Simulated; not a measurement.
# The cost of calculations on In4PN3

The system is a crystal of composition In4PN3. A run at the HSE06 level (8 atoms, 4×4×4 k mesh) took 76 s, on one NVIDIA H100 GPU and 2 threads of an AMD EPYC 7R13 (Zen 3). Every run below took under five minutes.

Cell: 8 atoms, space group I-42m, edges of 6.349 Å, angles of 131.2°, 131.2° and 71.6°, 17.75 Å³ per atom. Single points with forces and stress, run with an electronic-structure code. Settings: no spin polarisation.

| Method | Basis | k mesh | Gap (eV) | Pressure (GPa) | Largest force (eV/Å) | Wall time | Hardware | Notes |
| --- | --- | --- | --- | --- | --- | --- | --- | --- |
| PBE | PAW, 420 eV | 8×8×8 | 0.02 | 3.1 | 0.030 | 25 s | 2 threads, AMD EPYC 7R13 (Zen 3) | also bands on a path and fields on a grid |
| r²SCAN | PAW, 500 eV | 6×6×6 | 0.03 | 0.0 | 0.001 | 16 s | 2 threads, Arm Neoverse V2 |  |
| HSE06 | PAW, 420 eV | 4×4×4 | 0.28 | −1.0 | 0.028 | 76 s | 1 × NVIDIA H100 + 2 threads, AMD EPYC 7R13 (Zen 3) | also bands on a path |

No ratio to PBE is drawn for r²SCAN or HSE06, since the runs differ in hardware and settings.

Starting cell: 8 atoms, space group I-42m, edges of 6.414 Å, angles of 131.2°, 131.2° and 71.5°, 18.28 Å³ per atom. Relaxation of cell and atoms, computed with an electronic-structure code. Settings: plane waves to 500 eV with PAW; a 6×6×6 k mesh; no spin polarisation. r²SCAN took 67 s on 2 threads of an AMD EPYC 7R13 (Zen 3). Result: relaxed volume 17.75 Å³/atom, gap 0.03 eV.

The r²SCAN (relaxation) run was launched with `dft run input.yaml --threads 2 --pin off --max-ram 29491MiB --backend cpu --events-out ev --progress --plain --runs-dir out`.

Times are wall-clock times, each measured once on a shared host, where other jobs can slow it. Other jobs may have used the GPU too. The program was a development build of December 2026, and later builds may differ in speed. Gaps are read on the k mesh, which can miss the band edges. Results belong to these settings; their convergence is not shown here.
